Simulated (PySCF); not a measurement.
The cost of calculations on C3H10GeO2S

C3H10GeO2S (SMILES C[O][GeH]([O]C)[S]C) has 17 atoms, and is taken here as neutral and with spin multiplicity 1. An NMR calculation at the PBE0/pcSseg-1 level (200 basis functions) needed 39 s in PySCF, on 1 thread of an Arm Neoverse V2. Every run below took under a minute.

Neighbour distances include: Ge–S 2.24 Å, Ge–O 1.75 to 1.76 Å, C–S 1.83 Å, C–O 1.42 Å. NMR calculations, computed with PySCF 2.14.0 (with in-house routines). Settings: density fitting. Hardware for each run: 1 thread of an Arm Neoverse V2.

Method  Basis                     Mean C shielding (ppm)  Mean H shielding (ppm)  HOMO–LUMO gap (eV)  Wall time  Notes
PBE0    pcSseg-1 (200 functions)  146.3                   28.16                   7.26                39 s       also field gradients and fields on a grid
X3LYP   3-21G (100 functions)     168.6                   29.55                   7.11                9.8 s

No ratio is drawn from the two times, since the runs differ in settings.

Each time is the wall time of a single run on a host shared with other jobs, which makes it rough. The results hold for the settings shown, and need not be converged.
